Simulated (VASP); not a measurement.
# BeCoPt2: results and run times by method

The system is a crystal of composition BeCoPt2. A run at the r²SCAN level (4 atoms, 9×9×9 k mesh) finished in 4.8 min in VASP, with 1 MPI rank on an AMD EPYC 7R13 (Zen 3). Every run below took under five minutes.

Cell: 4 atoms, space group P4/mmm, edges of 3.680, 3.680 and 3.609 Å, angles of 90°, 12.22 Å³ per atom. Single point with forces and stress, run with VASP 6.6.1. Settings: plane waves to 600 eV with PAW (Be, Co, Pt); a 7×7×7 k mesh; no spin polarisation. PBEsol took 46 s with 1 MPI rank on an Intel Xeon Platinum 8375C (Ice Lake). Result: no gap, pressure 1.6 GPa.

Another cell: 4 atoms, space group P4/mmm, edges of 3.694, 3.694 and 3.623 Å, angles of 90°, 12.36 Å³ per atom. Single point with forces and stress, computed with VASP 6.6.1. Settings: plane waves to 660 eV with PAW (Be, Co, Pt); a 9×9×9 k mesh; no spin polarisation. r²SCAN took 4.8 min with 1 MPI rank on an AMD EPYC 7R13 (Zen 3). Result: no gap, pressure 2.9 GPa.

The time of r²SCAN includes a first step with PBE, which took 72 s.

Each step of the r²SCAN run was launched with `mpirun -np 1 vasp_std > vasp.out`.

Each time is the wall time of a single run on a host shared with other jobs, which makes it rough. The results hold for the settings shown, and need not be converged.
